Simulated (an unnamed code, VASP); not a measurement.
# PdHg3O4 at 2 levels of theory: results, times and hardware

The system is a crystal of composition PdHg3O4. A relaxation of cell and atoms at the r²SCAN+rVV10 level (8 atoms, 6×6×6 k mesh) needed 86 min in VASP, with 1 MPI rank on an Intel Xeon.

Starting cell: 8 atoms, space group I-43m, edges of 5.101 Å, angles of 109.5°, 12.77 Å³ per atom. Relaxation of cell and atoms, run with VASP 6.6.1. Settings: plane waves to 660 eV with PAW (Hg, O, Pd); a 6×6×6 k mesh; no spin polarisation. r²SCAN+rVV10 took 86 min with 1 MPI rank on an Intel Xeon. Result: relaxed volume 12.86 Å³/atom, no gap.

The time of r²SCAN+rVV10 includes a first relaxation with PBE, which took 9.6 min.

Starting cell: 8 atoms, space group P1, edges of 5.162, 5.173 and 5.072 Å, angles of 108.9°, 109.2° and 110°, 13.08 Å³ per atom. Relaxation of cell and atoms, run with the unnamed code. Settings: plane waves to 420 eV with PAW; a 4×4×4 k mesh; no spin polarisation; PBEsol. Result: relaxed volume 14.03 Å³/atom, no gap.

Each step of the r²SCAN+rVV10 run was launched with `mpirun -np 1 vasp_std > vasp.out`.

Each time is the wall time of a single run on a host shared with other jobs, which makes it rough. The unnamed code was a development build of December 2026. Results belong to these settings; their convergence is not shown here.
